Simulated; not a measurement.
# Li5AuO4: results and run times by method

The system is a crystal of composition Li5AuO4. A relaxation of cell and atoms at the r²SCAN+rVV10 level (10 atoms, 10×10×10 k mesh) finished in 2.3 min, on 4 threads of an Arm Neoverse V2. Every run below took under five minutes.

Starting cell: 10 atoms, space group I-4m2, edges of 9.670 Å, angles of 161.1°, 161.1° and 26.8°, 9.45 Å³ per atom. Relaxation of cell and atoms, run with an electronic-structure code. Further output: fields on a grid. Settings: plane waves to 500 eV with PAW; a 10×10×10 k mesh; no spin polarisation. r²SCAN+rVV10 took 2.3 min on 4 threads of an Arm Neoverse V2. Result: relaxed volume 9.40 Å³/atom, no gap.

Starting cell: 10 atoms, space group I-4m2, edges of 10.959 Å, angles of 163.9°, 163.9° and 22.8°, 10.08 Å³ per atom. Relaxation of cell and atoms, computed with an electronic-structure code. Settings: plane waves to 420 eV with PAW; a 10×10×10 k mesh; no spin polarisation. PBEsol took 3.2 min on 4 threads of an Arm Neoverse V2. Result: relaxed volume 9.45 Å³/atom, no gap.

The r²SCAN+rVV10 run was launched with `dft run input.yaml --threads 4 --pin off --max-ram 4608MiB --backend cpu --events-out ev --progress --plain --runs-dir out`.

Each time is the wall time of a single run on a shared host, where other jobs can slow it. The times of the program are those of a development build of December 2026. Results belong to these settings; their convergence is not shown here.
